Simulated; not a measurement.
# Ga2Al2As4: results and run times by method

Ga2Al2As4 has 8 atoms, and is taken here with a charge of −1 and with spin multiplicity 2. A run at the PBE0-D4/def2-SVP level (228 basis functions) needed 93 s, on 4 threads of an Intel Xeon at 2.5 GHz. Every run below took under five minutes.

Neighbour distances include: As–As 2.59 to 2.60 Å, Ga–As 2.66 to 2.94 Å, Al–As 2.32 to 2.77 Å, Ga–Al 2.81 Å. Single points, computed with an electronic-structure code. Settings: def2-SVP (228 functions); unrestricted; no search from other starts. Each one ran with 4 threads of an Intel Xeon at 2.5 GHz.

| Method | Energy (hartree) | Wall time | Notes |
| --- | --- | --- | --- |
| LDA | −13255.35818 | 13 s | started from an earlier run |
| PBE-D4 | −13274.44541 | 22 s | started from an earlier run |
| PBE0-D4 | −13274.79732 | 93 s |  |

No ratio to PBE-D4 is drawn for PBE0-D4, since the runs differ in settings. The highest filled level lies above zero in at least one run, where the extra charge is then held only by the finite basis.

The PBE0-D4 run was launched with `dft run in.yaml --threads 4 --pin off --events-out ev --progress --plain --max-ram 6963MiB`.

Each time is the wall time of a single run on a host shared with other jobs, which makes it rough. The program was a development build of December 2026, and later builds may differ in speed. The results hold for the settings shown, and need not be converged.
